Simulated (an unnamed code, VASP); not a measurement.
Ca2HfS4: results and run times by method

The system is a crystal of composition Ca2HfS4. A relaxation of cell and atoms at the r²SCAN+rVV10 level (7 atoms, 6×6×6 k mesh) took 2.4 min in the unnamed code, on 4 threads of an Arm Neoverse V1.

Starting cell: 7 atoms, space group I-4, edges of 7.504 Å, angles of 133.7°, 133.7° and 67.5°, 31.00 Å³ per atom. Relaxation of cell and atoms, run with the unnamed code. Settings: plane waves to 500 eV with PAW; a 6×6×6 k mesh; no spin polarisation. r²SCAN+rVV10 took 2.4 min on 4 threads of an Arm Neoverse V1. Result: relaxed volume 30.94 Å³/atom, gap 3.56 eV.

The cell is the same as at the start above. Single point with forces and stress, run with VASP 6.6.1. Settings: plane waves to 500 eV with PAW (Ca_sv, Hf_pv, S); a 6×6×6 k mesh; no spin polarisation; PBEsol. Result: gap 3.20 eV, pressure 0.0 GPa, largest force 0.049 eV/Å.

The r²SCAN+rVV10 run was launched with:
    dft run input.yaml --threads 4 --pin off --max-ram 4608MiB --backend cpu --events-out ev --progress --plain --runs-dir out

Each time is the wall time of a single run on a host shared with other jobs, which makes it rough. The unnamed code was a development build of December 2026, and later builds may differ in speed. Gaps are read on the k mesh, which can miss the band edges. The results hold for the settings shown, and need not be converged.
